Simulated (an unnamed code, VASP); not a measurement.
Li3As3Te: results and run times by method

The system is a crystal of composition Li3As3Te. A relaxation of cell and atoms at the r²SCAN+rVV10 level (7 atoms, 4×4×4 k mesh) took 18 min in VASP, with 1 MPI rank on an Intel Xeon.

Starting cell: 7 atoms, space group Pm-3m, edges of 5.130 Å, angles of 90°, 19.29 Å³ per atom. Relaxation of cell and atoms, computed with VASP 6.6.1. Settings: plane waves to 830 eV with PAW (As, Li_sv, Te); a 4×4×4 k mesh; no spin polarisation. r²SCAN+rVV10 took 18 min with 1 MPI rank on an Intel Xeon. Result: relaxed volume 19.87 Å³/atom, no gap.

The time of r²SCAN+rVV10 includes a first relaxation with PBE, which took 64 s.

Starting cell: 7 atoms, space group Pm-3m, edges of 5.229 Å, angles of 90°, 20.42 Å³ per atom. Relaxation of cell and atoms, run with the unnamed code. Settings: plane waves to 420 eV with PAW; a 4×4×4 k mesh; no spin polarisation; PBEsol. Result: relaxed volume 19.29 Å³/atom, no gap.

Each step of the r²SCAN+rVV10 run was launched with:
    mpirun -np 1 vasp_std > vasp.out

Each time is the wall time of a single run on a shared host, where other jobs can slow it. Results belong to these settings; their convergence is not shown here.
